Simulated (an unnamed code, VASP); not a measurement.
How long does HSE06 take for BaH4?

The system is a crystal of composition BaH4. A run at the HSE06 level (5 atoms, 6×6×6 k mesh) took 26 min in VASP, with 1 MPI rank on an Intel Xeon.

Cell: 5 atoms, space group I4/mmm, edges of 3.887 Å, angles of 127.6°, 127.6° and 77.3°, 7.15 Å³ per atom. Single point with forces and stress, run with VASP 6.6.1. Settings: plane waves to 400 eV with PAW (Ba_sv, H); a 6×6×6 k mesh; no spin polarisation. HSE06 took 26 min with 1 MPI rank on an Intel Xeon. Result: gap 1.19 eV, pressure 53.5 GPa.

The time of HSE06 includes a first step with PBE, which took 11 s.

Another cell: 5 atoms, space group I4/mmm, edges of 4.026 Å, angles of 127.2°, 127.2° and 78°, 8.03 Å³ per atom. Single point with forces and stress, run with the unnamed code. Settings: plane waves to 600 eV with PAW; a 10×10×10 k mesh; no spin polarisation; LDA. Result: gap 0.86 eV, pressure 25.0 GPa.

Each step of the HSE06 run was launched with:
    mpirun -np 1 vasp_std > vasp.out

Each time is the wall time of a single run on a host shared with other jobs, which makes it rough. The unnamed code was a development build of December 2026. Gaps are read on the k mesh, which can miss the band edges. The results hold for the settings shown, and need not be converged.
